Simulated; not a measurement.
# Mg2H2O3: results and run times by method

Mg2H2O3 has 7 atoms, and is taken here with a charge of +1 and with spin multiplicity 2. A run at the PBE0-D4/def2-TZVP level (169 basis functions) finished in 4.7 s, on 4 threads of an AMD EPYC 9B14, building on an earlier run. Every run below took under ten seconds.

Neighbour distances: Mg–Mg 2.33 Å, Mg–O 1.90 to 2.03 Å, O–H 0.96 to 0.97 Å. Single points, run with an electronic-structure code. Settings: def2-TZVP (169 functions); unrestricted; no search from other starts; started from an earlier run. Hardware for each run: 4 threads of an AMD EPYC 9B14.
- PBE-D4: 1.6 s; energy −626.51109 hartree
- r²SCAN-D4: 3.6 s; energy −626.84296 hartree
- PBE0-D4: 4.7 s; energy −626.54116 hartree

No ratio to PBE-D4 is drawn for r²SCAN-D4 or PBE0-D4, because of a start from an earlier run.

The PBE0-D4 run was launched with `dft run in.yaml --threads 4 --pin off --events-out ev --progress --plain --max-ram 3916MiB`.

Times are wall-clock times, each measured once on a host shared with other jobs, which makes it rough. The program was a development build of December 2026, and later builds may differ in speed. Results belong to these settings; their convergence is not shown here.
